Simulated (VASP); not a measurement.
# Timings for Fe3Ge: LDA, r²SCAN and more

The system is a crystal of composition Fe3Ge. A relaxation of cell and atoms at the r²SCAN level (4 atoms, 12×12×12 k mesh) finished in 24 min in VASP, with 1 MPI rank on an Intel Xeon (Emerald Rapids).

Starting cell: 4 atoms, space group Pm-3m, edges of 3.661 Å, angles of 90°, 12.26 Å³ per atom. Relaxations of cell and atoms, run with VASP 6.6.1. Further output: populations. Settings: plane waves to 600 eV with PAW (Fe, Ge_d); spin-polarised.
- LDA (6×6×6 mesh): 3.3 min with 1 MPI rank on an AMD EPYC (Zen 5); relaxed volume 10.99 Å³/atom, no gap, net moment 5.33 μB
- PBEsol (6×6×6 mesh): 90 s with 1 MPI rank on an Intel Xeon 6975P-C (Granite Rapids); relaxed volume 11.51 Å³/atom, no gap, net moment 6.18 μB
- r²SCAN (12×12×12 mesh): 24 min with 1 MPI rank on an Intel Xeon (Emerald Rapids); relaxed volume 12.27 Å³/atom, no gap, net moment 7.76 μB

No ratio to LDA is drawn for r²SCAN, since the runs differ in hardware and settings. The time of r²SCAN includes a first step with PBE, which took 1.9 min. A busy host probably lengthened the run of PBEsol.

Each step of the r²SCAN run was launched with `mpirun -np 1 vasp_std > vasp.out`.

Times are wall-clock times, each measured once on a host shared with other jobs, which makes it rough. Results belong to these settings; their convergence is not shown here.
